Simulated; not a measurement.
# How long does CCSD(T) take for C2H3O3Re?

C2H3O3Re has 9 atoms, and is taken here as neutral and with spin multiplicity 1. A run at the CCSD(T)/def2-TZVP level (213 basis functions) needed 46 s, on 4 threads of an Intel Xeon 6975P-C (Granite Rapids), building on an earlier run. Every run below took under a minute.

Neighbour distances: Re–O 1.71 Å, Re–C 2.05 Å, C–C 1.34 Å, C–H 1.10 Å. Single points, computed with an electronic-structure code. Settings: def2-TZVP (213 functions); no search from other starts; core potential; started from an earlier run. Hardware for each run: 4 threads of an Intel Xeon 6975P-C (Granite Rapids).

| Method | Energy (hartree) | Correlation energy (hartree) | HOMO–LUMO gap (eV) | Wall time | Notes |
| --- | --- | --- | --- | --- | --- |
| PBE-D4 | −381.96247 | – | 3.86 | 1.0 s |  |
| revPBE-D4 | −382.25081 | – | 3.87 | 1.0 s |  |
| r²SCAN-D4 | −382.11434 | – | 4.15 | 1.7 s |  |
| PBE0-D4 | −381.85507 | – | 5.79 | 1.5 s |  |
| PBE-QIDH | −381.66927 | – | – | 7.0 s | 5 frozen orbitals; also forces |
| RPA@PBE | −381.81997 | −2.22247 | – | 3.0 s | 5 frozen orbitals |
| CCSD(T) | −381.28257 | −1.58586 | – | 46 s | 5 frozen orbitals |

No ratio to PBE-D4 is drawn for the higher levels, because of different settings or a start from an earlier run.

The CCSD(T) run was launched with `dft run in.yaml --threads 4 --pin off --events-out ev --progress --plain --max-ram 8704MiB`.

Each time is the wall time of a single run on a shared host, where other jobs can slow it. The program was a development build of December 2026, and later builds may differ in speed. The results hold for the settings shown, and need not be converged.
